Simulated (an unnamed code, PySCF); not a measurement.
# C5H5ClN2: results and run times by method

C5H5ClN2 (SMILES Cc1nccnc1Cl) has 13 atoms, and is taken here as neutral and with spin multiplicity 1. A run at the CCSD(T)/def2-SVP level (141 basis functions) took 89 s in the unnamed code, on 2 threads of an Intel Xeon at 2.5 GHz (Skylake/Cascade Lake).

Neighbour distances: C–Cl 1.75 Å, C–N 1.31 to 1.34 Å, C–C 1.39 to 1.49 Å, C–H 1.10 Å. Single points, computed with the unnamed code. Each one ran with 2 threads of an Intel Xeon at 2.5 GHz (Skylake/Cascade Lake).
- PBE0 (def2-SVPD, 207 functions; also forces): 23 s; energy −762.39695 hartree, HOMO–LUMO gap 5.93 eV, dipole 1.39 D
- MP2 (def2-TZVPP, 329 functions; 12 frozen orbitals): 50 s; energy −762.13736 hartree, correlation energy −1.37986 hartree
- CCSD(T) (def2-SVP, 141 functions; 12 frozen orbitals): 89 s; energy −761.46507 hartree, correlation energy −1.20262 hartree

No ratio to PBE0/def2-SVPD is drawn for MP2/def2-TZVPP or CCSD(T)/def2-SVP, since the runs differ in settings.

Another geometry was used too. Neighbour distances: C–Cl 1.72 Å, C–N 1.31 to 1.33 Å, C–C 1.38 to 1.49 Å, C–H 1.08 to 1.09 Å. NMR calculations, run with PySCF 2.14.0 (with in-house routines). Settings: density fitting. Each one ran with 1 thread of an Arm Neoverse V1.
- B97-D (pcSseg-0, 86 functions; also field gradients and a triplet excitation): mean C shielding 60.9 ppm, mean H shielding 28.12 ppm, HOMO–LUMO gap 3.38 eV
- X3LYP (pcSseg-1, 168 functions; continuum solvent, chloroform): mean C shielding 52.6 ppm, mean H shielding 26.70 ppm, HOMO–LUMO gap 5.80 eV

Neighbour distances: C–Cl 1.72 Å, C–N 1.31 to 1.33 Å, C–C 1.38 to 1.49 Å, C–H 1.08 to 1.09 Å. Single point, computed with the unnamed code. Settings: def2-SVP (141 functions); no search from other starts. r²SCAN-D4 took 7.5 s on 2 threads of an Intel Xeon at 2.5 GHz (Skylake/Cascade Lake). Result: energy −762.67365 hartree, HOMO–LUMO gap 3.95 eV.

The CCSD(T)/def2-SVP run was launched with `dft run input.yaml --threads 2 --pin off --max-ram 5220MiB --events-out events.jsonl --progress --plain --runs-dir runs`.

Each time is the wall time of a single run on a shared host, where other jobs can slow it. The unnamed code was a development build of December 2026, and later builds may differ in speed. Unless noted, its times include a search for a lower state from other starts. Results belong to these settings; their convergence is not shown here.
